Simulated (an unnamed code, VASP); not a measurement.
Sr10O10: results and run times by method

The system is a slab of composition Sr10O10. A run at the HSE06 level (20 atoms, 4×4×1 k mesh) took 11 s in the unnamed code, on one NVIDIA GB200 GPU and 8 threads of an Arm Neoverse V2.

Cell: 20 atoms, edges of 3.622, 3.622 and 36.052 Å, angles of 90°. Single points with forces, populations and analysis of states, computed with the unnamed code. Settings: a 4×4×1 k mesh; no spin polarisation. Each one ran with one NVIDIA GB200 GPU and 8 threads of an Arm Neoverse V2.

Method  Basis        Gap (eV)  Largest force (eV/Å)  Wall time
r²SCAN  PAW, 500 eV  2.96      0.153                 2.4 s
HSE06   PAW, 420 eV  3.53      0.117                 11 s

No cost ratio is given, since the runs differ in settings.

The cell is the same as above. Single points with forces and stress, computed with VASP 6.6.1. Settings: no spin polarisation.

Method  Basis                   k mesh  Gap (eV)  Largest force (eV/Å)
PBEsol  PAW (O, Sr_sv), 520 eV  6×6×1   2.60      0.050
r²SCAN  PAW (O, Sr_sv), 580 eV  4×4×1   2.94      0.196

The HSE06 run was launched with:
    dft run in.yaml --threads 8 --pin off --max-ram 118750MiB --runs-dir r --events-out ev --progress --plain --backend cuda --devices 0, --max-vram 170GiB

Each time is the wall time of a single run on a shared host, where other jobs can slow it. Other jobs may have used the GPU too. The unnamed code was a development build of December 2026, and later builds may differ in speed. Gaps lie between the cell's highest filled and lowest empty level on the k mesh. The results hold for the settings shown, and need not be converged.
